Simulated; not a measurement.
The cost of calculations on Ga64NO94

The system is a supercell of composition Ga64NO94 with a charge of −1 per cell. A run at the HSE06 level (159 atoms, 1×1×1 k mesh) needed 64 s, on one NVIDIA H100 GPU and 4 threads of an AMD EPYC 7R13 (Zen 3), building on an earlier run. Every run below took under five minutes.

Cell: 159 atoms, edges of 12.456, 12.333 and 11.754 Å, angles of 90°, 103.7° and 90°, 11.03 Å³ per atom. Single points with forces, run with an electronic-structure code. Settings: no spin polarisation. Hardware for each run: one NVIDIA H100 GPU and 4 threads of an AMD EPYC 7R13 (Zen 3).

Method  Basis                         k mesh         Gap (eV)  Largest force (eV/Å)  Wall time  Notes
PBE     PAW (an earlier set), 420 eV  2×2×2 shifted  1.13      0.463                 36 s       started from an earlier run; also populations and analysis of states
r²SCAN  PAW (an earlier set), 500 eV  1×1×1          1.26      0.378                 11 s
HSE06   PAW (an earlier set), 420 eV  1×1×1          1.90      0.507                 64 s       started from an earlier run; also populations and analysis of states

No ratio to PBE is drawn for r²SCAN or HSE06, since the runs differ in settings.

Times are wall-clock times, each measured once on a host shared with other jobs, which makes it rough. Other jobs may have used the GPU too. The times of the program are those of a development build of December 2026. Gaps lie between the cell's highest filled and lowest empty level on the k mesh. Results belong to these settings; their convergence is not shown here.
